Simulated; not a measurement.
The cost of calculations on CHI

CHI (SMILES [CH]I) has 3 atoms, and is taken here as neutral and with spin multiplicity 1. A run at the CCSD(T)/def2-QZVPP level (164 basis functions) finished in 8.5 s, on 2 threads of an AMD EPYC 9R45 (Zen 5). Every run below took under ten seconds.

Neighbour distances: C–I 2.05 Å, C–H 1.11 Å. Single points, computed with an electronic-structure code. Settings: core potential. Each one ran with 2 threads of an AMD EPYC 9R45 (Zen 5).

Method     Basis                       Energy (hartree)  Correlation energy (hartree)  Wall time  Notes
LDA        def2-TZVPP                  −335.49751        –                             0.31 s
PBE-D4     def2-TZVPP                  −336.22641        –                             0.46 s
r²SCAN-D4  def2-TZVPP                  −336.37606        –                             0.90 s
B3LYP-D4   def2-TZVPP                  −336.38821        –                             0.31 s
PBE0-D4    def2-SVP (45 functions)     −336.18864        –                             0.23 s
ωB97M-V    def2-TZVPP                  −336.24976        –                             0.92 s
B2PLYP     def2-TZVPP                  −336.08471        –                             0.57 s     5 frozen orbitals
CCSD(T)    def2-TZVPP                  −335.63347        −0.64501                      2.2 s      5 frozen orbitals
CCSD(T)    def2-QZVPP (164 functions)  −335.79968        −0.80804                      8.5 s      5 frozen orbitals

No ratio to PBE-D4/def2-TZVPP is drawn for the higher levels, because of different settings or a very short run.

The CCSD(T)/def2-QZVPP run was launched with:
    dft run input.yaml --threads 2 --pin off --max-ram 5120MiB --backend cpu --events-out ev --progress --plain --runs-dir out

Each time is the wall time of a single run on a host shared with other jobs, which makes it rough. The program was a development build of December 2026, and later builds may differ in speed. Unless noted, its times include a search for a lower state from other starts. The results hold for the settings shown, and need not be converged.
